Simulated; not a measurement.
# Li2TaO3 at 2 levels of theory: results, times and hardware

The system is a crystal of composition Li2TaO3. A run at the r²SCAN level (6 atoms, 14×14×14 k mesh) finished in 86 s, on 1 thread of an Intel Xeon at 2.7 GHz. Every run below took under five minutes.

Cell: 6 atoms, space group Immm, edges of 5.428 Å, angles of 149.1°, 136.5° and 54.3°, 9.36 Å³ per atom. Single points with forces and stress, run with an electronic-structure code. Settings: a 14×14×14 k mesh; no spin polarisation. Each run used 1 thread of an Intel Xeon at 2.7 GHz.
- PBE (plane waves to 420 eV with PAW; also bands on a path, DOS, Bader charges, populations and fields on a grid): 3.0 min; no gap, pressure 0.0 GPa, largest force 0.000 eV/Å
- r²SCAN (plane waves to 500 eV with PAW): 86 s; no gap, pressure −4.9 GPa, largest force 0.217 eV/Å

No ratio is drawn from the two times, since the runs differ in settings.

The r²SCAN run was launched with `dft run input.yaml --threads 1 --pin off --max-ram 2560MiB --backend cpu --events-out ev --progress --plain --runs-dir out`.

Times are wall-clock times, each measured once on a shared host, where other jobs can slow it. The program was a development build of December 2026, and later builds may differ in speed. The results hold for the settings shown, and need not be converged.
